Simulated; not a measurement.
# The cost of calculations on C3H3FOS

C3H3FOS (SMILES FC1COC1=S) has 9 atoms, and is taken here as neutral and with spin multiplicity 1. A run at the CCSD(T)/def2-SVP level (103 basis functions) took 9.9 s, on 2 threads of an Intel Xeon at 2.7 GHz.

Neighbour distances include: C–S 1.61 Å, C–F 1.36 Å, C–O 1.36 to 1.47 Å, C–C 1.53 Å. Single points, run with an electronic-structure code. Hardware for each run: 2 threads of an Intel Xeon at 2.7 GHz.
- MP2 (def2-TZVPP, 239 functions; 10 frozen orbitals): 8.4 s; energy −688.38060 hartree, correlation energy −1.12848 hartree
- CCSD(T) (def2-SVP, 103 functions; 10 frozen orbitals): 9.9 s; energy −687.71855 hartree, correlation energy −0.95469 hartree

No ratio is drawn from the two times, since the runs differ in settings.

Another geometry was used too. Neighbour distances include: C–S 1.60 Å, C–F 1.36 Å, C–O 1.35 to 1.44 Å, C–C 1.52 to 1.54 Å. Single point, computed with an electronic-structure code. Settings: def2-SVP (103 functions); no search from other starts. r²SCAN-D4 took 1.5 s on 2 threads of an Intel Xeon at 2.7 GHz. Result: energy −688.81169 hartree.

The CCSD(T)/def2-SVP run was launched with `dft run input.yaml --threads 2 --pin off --max-ram 4350MiB --events-out events.jsonl --progress --plain --runs-dir runs`.

Each time is the wall time of a single run on a host shared with other jobs, which makes it rough. The program was a development build of December 2026, and later builds may differ in speed. Unless noted, its times include a search for a lower state from other starts. The results hold for the settings shown, and need not be converged.
